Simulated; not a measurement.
# How long does r²SCAN take for CH2Cl2Si2?

CH2Cl2Si2 (SMILES Cl[SiH]=C=[SiH]Cl) has 7 atoms, and is taken here as neutral and with spin multiplicity 1. A run at the r²SCAN-D4/def2-SVP level (96 basis functions) took 4.2 s, on 1 thread of an Arm Neoverse V2. Every run below took under ten seconds.

Neighbour distances: Si–Cl 2.03 to 2.05 Å, Si–C 1.76 Å, Si–H 1.45 to 1.47 Å. Single points, run with an electronic-structure code. Each one ran with 1 thread of an Arm Neoverse V2.

| Method | Basis | Energy (hartree) | HOMO–LUMO gap (eV) | Wall time | Notes |
| --- | --- | --- | --- | --- | --- |
| r²SCAN-D4 | def2-SVP (96 functions) | −1538.03549 | 2.04 | 4.2 s | no search from other starts |
| HF | STO-3G (43 functions) | −1518.79666 | – | 0.36 s |  |

No ratio is drawn from the two times, since the runs differ in settings.

The r²SCAN-D4/def2-SVP run was launched with `dft run input.yaml --threads 1 --pin off --max-ram 2610MiB --events-out events.jsonl --progress --plain --runs-dir runs`.

Each time is the wall time of a single run on a shared host, where other jobs can slow it. The program was a development build of December 2026, and later builds may differ in speed. Unless noted, its times include a search for a lower state from other starts. Results belong to these settings; their convergence is not shown here.
